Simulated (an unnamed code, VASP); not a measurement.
# Rb2PtS3 at 2 levels of theory: results, times and hardware

The system is a crystal of composition Rb2PtS3. A relaxation of cell and atoms at the r²SCAN+rVV10 level (6 atoms, 6×6×6 k mesh) needed 35 min in VASP, with 1 MPI rank on an Intel Xeon.

Starting cell: 6 atoms, space group R-3m, edges of 5.270 Å, angles of 71.1°, 21.17 Å³ per atom. Relaxation of cell and atoms, run with VASP 6.6.1. Settings: plane waves to 550 eV with PAW (Pt, Rb_sv, S); a 6×6×6 k mesh; no spin polarisation. r²SCAN+rVV10 took 35 min with 1 MPI rank on an Intel Xeon. Result: relaxed volume 21.87 Å³/atom, no gap.

The time of r²SCAN+rVV10 includes a first relaxation with PBE, which took 6.8 min.

Starting cell: 6 atoms, space group R-3m, edges of 6.414 Å, angles of 64.5°, 34.14 Å³ per atom. Relaxation of cell and atoms, computed with the unnamed code. Settings: plane waves to 420 eV with PAW; a 4×4×4 k mesh; no spin polarisation; PBEsol. Result: relaxed volume 21.17 Å³/atom, no gap.

Each step of the r²SCAN+rVV10 run was launched with `mpirun -np 1 vasp_std > vasp.out`.

Each time is the wall time of a single run on a shared host, where other jobs can slow it. The unnamed code was a development build of December 2026. Results belong to these settings; their convergence is not shown here.
